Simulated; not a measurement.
# MnNH: results and run times by method

MnNH has 3 atoms, and is taken here as neutral and with spin multiplicity 2. A run at the RPA@PBE/def2-TZVPP level (109 basis functions) took 25 s, on one NVIDIA H100 GPU and 2 threads of an AMD EPYC 7R13 (Zen 3). Every run below took under five minutes.

Neighbour distances: Mn–N 1.62 Å, N–H 1.02 Å. Single points, run with an electronic-structure code. Settings: def2-TZVPP (109 functions); unrestricted.

| Method | Energy (hartree) | Correlation energy (hartree) | Wall time | Hardware | Notes |
| --- | --- | --- | --- | --- | --- |
| PBE | −1205.97693 | – | 48 s | 1 × NVIDIA H100 + 2 threads, AMD EPYC 7R13 (Zen 3) |  |
| r²SCAN | −1206.20728 | – | 2.1 min | 1 × NVIDIA H100 + 2 threads, AMD EPYC 7R13 (Zen 3) |  |
| HF | −1204.68961 | – | 62 s | 1 thread, AMD EPYC 7R13 (Zen 3) |  |
| B3LYP | −1206.27847 | – | 23 s | 1 × NVIDIA H100 + 2 threads, AMD EPYC 7R13 (Zen 3) |  |
| PBE0 | −1205.95518 | – | 19 s | 1 × NVIDIA H100 + 2 threads, AMD EPYC 7R13 (Zen 3) |  |
| ωB97M-V | −1206.14175 | – | 63 s | 1 × NVIDIA H100 + 2 threads, AMD EPYC 7R13 (Zen 3) |  |
| PBE-QIDH | −1205.66880 | – | 55 s | 1 × NVIDIA H100 + 2 threads, AMD EPYC 7R13 (Zen 3) | 10 frozen orbitals |
| RPA@PBE | −1205.30341 | −0.79597 | 25 s | 1 × NVIDIA H100 + 2 threads, AMD EPYC 7R13 (Zen 3) | 10 frozen orbitals |

No ratio to PBE is drawn for the higher levels, because of searches for a lower state. ⟨S²⟩ of the unrestricted determinant reaches 3.48, against 0.75 for a pure spin state.

The RPA@PBE run was launched with `dft run in.yaml --threads 2 --pin off --events-out ev --progress --plain --max-ram 24576MiB --backend cuda --devices 0, --max-vram 18GiB`.

Each time is the wall time of a single run on a shared host, where other jobs can slow it. Other jobs may have used the GPU too. The program was a development build of December 2026, and later builds may differ in speed. Unless noted, its times include a search for a lower state from other starts. Results belong to these settings; their convergence is not shown here.
